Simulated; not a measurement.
Na2Br: results and run times by method

Na2Br has 3 atoms, and is taken here with a charge of −1 and with spin multiplicity 3, which need not be its ground state. A run at the PBE0-D4/def2-TZVPD level (127 basis functions) took 3.3 s, on 4 threads of an Arm Neoverse V2.

Neighbour distances: Na–Br 2.71 Å, Na–Na 3.29 Å. Single points, run with an electronic-structure code. Settings: def2-TZVPD (127 functions); unrestricted; no search from other starts. Each run used 4 threads of an Arm Neoverse V2.

Method     Energy (hartree)  Wall time  Notes
PBE-D4     −2898.23421       2.1 s      started from an earlier run
r²SCAN-D4  −2898.77736       5.5 s      started from an earlier run
PBE0-D4    −2898.35422       3.3 s

No ratio to PBE-D4 is drawn for r²SCAN-D4 or PBE0-D4, because of different settings or a start from an earlier run. The highest filled level lies above zero in at least one run, where the extra charge is then held only by the finite basis.

The PBE0-D4 run was launched with:
    dft run in.yaml --threads 4 --pin off --events-out ev --progress --plain --max-ram 3916MiB

Times are wall-clock times, each measured once on a host shared with other jobs, which makes it rough. The program was a development build of December 2026, and later builds may differ in speed. Results belong to these settings; their convergence is not shown here.
